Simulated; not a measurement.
# Si29: results and run times by method

The system is a supercell of composition Si29 with a charge of +2 per cell. A run at the HSE06 level (29 atoms, 1×1×1 shifted k mesh) finished in 8.9 s, on one NVIDIA H100 GPU and 2 threads of an AMD EPYC 7R13 (Zen 3), building on an earlier run.

Cell: 29 atoms, edges of 9.474 Å, angles of 109.5°, 22.57 Å³ per atom. Single points with forces, run with an electronic-structure code. Settings: a 1×1×1 shifted k mesh; no spin polarisation. Hardware for each run: one NVIDIA H100 GPU and 2 threads of an AMD EPYC 7R13 (Zen 3).
- LDA (plane waves to 420 eV with PAW (an earlier set)): 2.8 s; gap 0.79 eV, largest force 0.144 eV/Å
- PBE (plane waves to 550 eV with PAW (an earlier set)): 2.1 s; gap 0.82 eV, largest force 0.019 eV/Å
- r²SCAN (plane waves to 500 eV with PAW (an earlier set)): 2.6 s; gap 0.96 eV, largest force 0.117 eV/Å
- HSE06 (plane waves to 420 eV with PAW (an earlier set); started from an earlier run; also populations and analysis of states): 8.9 s; largest force 0.112 eV/Å

No ratio to PBE is drawn for r²SCAN or HSE06, since the runs differ in settings. At one k point in this cell, the results of HSE06 may be off.

Times are wall-clock times, each measured once on a shared host, where other jobs can slow it. Other jobs may have used the GPU too. The times of the program are those of a development build of December 2026. Gaps lie between the cell's highest filled and lowest empty level on the k mesh. The 1×1×1 mesh is coarse, and a denser one would cost more. Results belong to these settings; their convergence is not shown here.
